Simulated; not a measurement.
# C2H8BNSi at 8 levels of theory: results, times and hardware

C2H8BNSi (SMILES B[SiH](C)N=C) has 13 atoms, and is taken here as neutral and with spin multiplicity 1. A run at the CCSD(T)/def2-TZVPP level (278 basis functions) took 2.4 min, on 4 threads of an Arm Neoverse V2. Every run below took under five minutes.

Neighbour distances include: Si–N 1.75 Å, Si–C 1.87 Å, B–Si 2.01 Å, C–N 1.26 Å. Single points, run with an electronic-structure code. Hardware for each run: 4 threads of an Arm Neoverse V2.

| Method | Basis | Energy (hartree) | Correlation energy (hartree) | HOMO–LUMO gap (eV) | Dipole (D) | Wall time | Notes |
| --- | --- | --- | --- | --- | --- | --- | --- |
| PBE-D4 | def2-TZVPP (278 functions) | −449.77889 | – | 2.24 | 0.83 | 2.5 s | also forces |
| r²SCAN-D4 | def2-TZVPP (278 functions) | −450.02272 | – | 2.86 | 0.84 | 4.1 s | also forces |
| PBE0-D4 | def2-TZVPP (278 functions) | −449.83045 | – | 4.66 | – | 2.6 s |  |
| ωB97M-V | def2-TZVPP (278 functions) | −450.04327 | – | 8.96 | 0.89 | 11 s | also forces |
| ωB97X-V | def2-TZVPP (278 functions) | −450.05886 | – | 9.31 | – | 7.5 s |  |
| B2PLYP | def2-TZVPP (278 functions) | −449.88235 | – | – | – | 5.5 s | 9 frozen orbitals |
| MP2 | def2-QZVPP (538 functions) | −449.32602 | −0.80648 | – | – | 22 s | 9 frozen orbitals |
| CCSD(T) | def2-TZVPP (278 functions) | −449.34919 | −0.84625 | – | – | 2.4 min | 9 frozen orbitals |

At the same numerical settings on the same kind of machine, r²SCAN-D4/def2-TZVPP took about 1.7 times as long as PBE-D4/def2-TZVPP, and ωB97M-V/def2-TZVPP about 4.3 times. No ratio to PBE-D4/def2-TZVPP is drawn for the other higher levels, since the runs differ in settings.

The CCSD(T)/def2-TZVPP run was launched with `dft run in.yaml --threads 4 --pin off --events-out ev --progress --plain --max-ram 10444MiB`.

Times are wall-clock times, each measured once on a host shared with other jobs, which makes it rough. The program was a development build of December 2026, and later builds may differ in speed. Unless noted, its times include a search for a lower state from other starts. The results hold for the settings shown, and need not be converged.
